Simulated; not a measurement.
# How long does r²SCAN take for ScH3?

The system is a crystal of composition ScH3. A run at the r²SCAN level (8 atoms, 8×8×10 k mesh) needed 7.8 s, on 1 thread of an AMD EPYC 9R45 (Zen 5). Every run below took under a minute.

Starting cell: 8 atoms, space group Cmcm, edges of 4.312, 4.312 and 3.289 Å, angles of 90°, 90° and 92.6°, 7.63 Å³ per atom. Relaxation of cell and atoms, computed with an electronic-structure code. Settings: plane waves to 420 eV with PAW; an 8×8×10 k mesh; no spin polarisation. PBE took 25 s on 1 thread of an AMD EPYC 9R45 (Zen 5). Result: relaxed volume 7.50 Å³/atom, no gap.

Another cell: 8 atoms, space group Cmcm, edges of 4.250, 4.250 and 3.325 Å, angles of 90°, 90° and 91.6°, 7.50 Å³ per atom. Single point with forces and stress, computed with an electronic-structure code. Settings: plane waves to 500 eV with PAW; an 8×8×10 k mesh; no spin polarisation. r²SCAN took 7.8 s on 1 thread of an AMD EPYC 9R45 (Zen 5). Result: no gap, pressure −0.7 GPa, largest force 0.136 eV/Å.

The r²SCAN run was launched with `dft run input.yaml --threads 1 --pin off --max-ram 2560MiB --backend cpu --events-out ev --progress --plain --runs-dir out`.

Times are wall-clock times, each measured once on a shared host, where other jobs can slow it. The program was a development build of December 2026, and later builds may differ in speed. The results hold for the settings shown, and need not be converged.
